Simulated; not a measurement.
# What PBEsol and HSE06 cost for Ga8As5P3

The system is a periodic cell of composition Ga8As5P3. A run at the HSE06 level (64 atoms, 1×1×1 k mesh) finished in 45 s, on one NVIDIA GB300 GPU and 8 threads of an Arm Neoverse V2. Every run below took under a minute.

Cell: 64 atoms, space group P1, edges of 11.166 Å, angles of 90°, 21.76 Å³ per atom. Single point with forces, populations and analysis of states, computed with an electronic-structure code. Settings: plane waves to 420 eV with PAW; a 1×1×1 k mesh; no spin polarisation. HSE06 took 45 s on one NVIDIA GB300 GPU and 8 threads of an Arm Neoverse V2. Result: gap 1.88 eV, largest force 0.037 eV/Å.

Starting cell: 64 atoms, space group P1, edges of 11.152 Å, angles of 90°, 21.67 Å³ per atom. Relaxation of the atoms and part of the cell, computed with an electronic-structure code. Further output: populations. Settings: plane waves to 420 eV with PAW; a 1×1×1 shifted k mesh; no spin polarisation. PBEsol took 6.4 s on one NVIDIA GB300 GPU and 8 threads of an Arm Neoverse V2. Result: relaxed volume 21.76 Å³/atom, gap 2.00 eV.

Times are wall-clock times, each measured once on a shared host, where other jobs can slow it. Other jobs may have used the GPU too. The times of the program are those of a development build of December 2026. Gaps are read on the k mesh, which can miss the band edges. Results belong to these settings; their convergence is not shown here.
